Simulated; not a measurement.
# CH6BNaOSi: results and run times by method

CH6BNaOSi has 11 atoms, and is taken here as neutral and with spin multiplicity 1. A run at the r²SCAN-D4/def2-SVP level (105 basis functions) needed 2.5 s, on 2 threads of an Arm Neoverse V1. Every run below took under ten seconds.

Neighbour distances include: Si–C 1.92 Å, B–Si 2.00 Å, Na–O 1.85 Å, Na–B 3.11 Å. Single points, computed with an electronic-structure code. Each one ran with 2 threads of an Arm Neoverse V1.
- r²SCAN-D4 (def2-SVP, 105 functions; no search from other starts): 2.5 s; energy −593.24110 hartree
- HF (STO-3G, 39 functions): 0.18 s; energy −584.65929 hartree

No ratio is drawn from the two times, since the runs differ in settings.

The r²SCAN-D4/def2-SVP run was launched with `dft run input.yaml --threads 2 --pin off --max-ram 4350MiB --events-out events.jsonl --progress --plain --runs-dir runs`.

Times are wall-clock times, each measured once on a shared host, where other jobs can slow it. The program was a development build of December 2026, and later builds may differ in speed. Unless noted, its times include a search for a lower state from other starts. Results belong to these settings; their convergence is not shown here.
